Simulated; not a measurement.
# C5Si2: results and run times by method

C5Si2 has 7 atoms, and is taken here with a charge of +1 and with spin multiplicity 2. A run at the PBE0-D4/def2-TZVP level (229 basis functions) needed 2.2 min, on 4 threads of an Arm Neoverse V1.

Neighbour distances: Si–C 1.70 Å, C–C 1.29 Å. Single points, computed with an electronic-structure code. Settings: def2-TZVP (229 functions); unrestricted; no search from other starts. Hardware for each run: 4 threads of an Arm Neoverse V1.
- PBE-D4 (started from an earlier run): 80 s; energy −768.58012 hartree
- BHLYP-D4 (started from an earlier run): 36 s; energy −768.97910 hartree
- PBE0-D4: 2.2 min; energy −768.60998 hartree

No ratio to PBE-D4 is drawn for BHLYP-D4 or PBE0-D4, because of different settings or a start from an earlier run.

The PBE0-D4 run was launched with `dft run in.yaml --threads 4 --pin off --events-out ev --progress --plain --max-ram 4787MiB`.

Times are wall-clock times, each measured once on a host shared with other jobs, which makes it rough. The program was a development build of December 2026, and later builds may differ in speed. Results belong to these settings; their convergence is not shown here.
